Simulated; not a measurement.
# Timings for C2H3Al: HF and r²SCAN

C2H3Al (SMILES [CH]=[CH][AlH+]) has 6 atoms, and is taken here with a charge of +1 and with spin multiplicity 2. A run at the r²SCAN-D4/def2-SVP level (61 basis functions) needed 2.9 s, on 1 thread of an Intel Xeon Platinum 8259CL (Cascade Lake). Every run below took under ten seconds.

Neighbour distances: Al–C 2.21 Å, C–C 1.23 Å, Al–H 1.56 Å, C–H 1.06 to 1.09 Å. Single points, run with an electronic-structure code. Settings: unrestricted. Hardware for each run: 1 thread of an Intel Xeon Platinum 8259CL (Cascade Lake).

| Method | Basis | Energy (hartree) | Wall time | Notes |
| --- | --- | --- | --- | --- |
| r²SCAN-D4 | def2-SVP (61 functions) | −319.81918 | 2.9 s | no search from other starts |
| HF | STO-3G (22 functions) | −315.26218 | 0.30 s |  |

No cost ratio is given, since the runs differ in settings. ⟨S²⟩ of the unrestricted determinant reaches 1.14, against 0.75 for a pure spin state.

The r²SCAN-D4/def2-SVP run was launched with `dft run input.yaml --threads 1 --pin off --max-ram 2610MiB --events-out events.jsonl --progress --plain --runs-dir runs`.

Each time is the wall time of a single run on a host shared with other jobs, which makes it rough. The program was a development build of December 2026, and later builds may differ in speed. Unless noted, its times include a search for a lower state from other starts. Results belong to these settings; their convergence is not shown here.
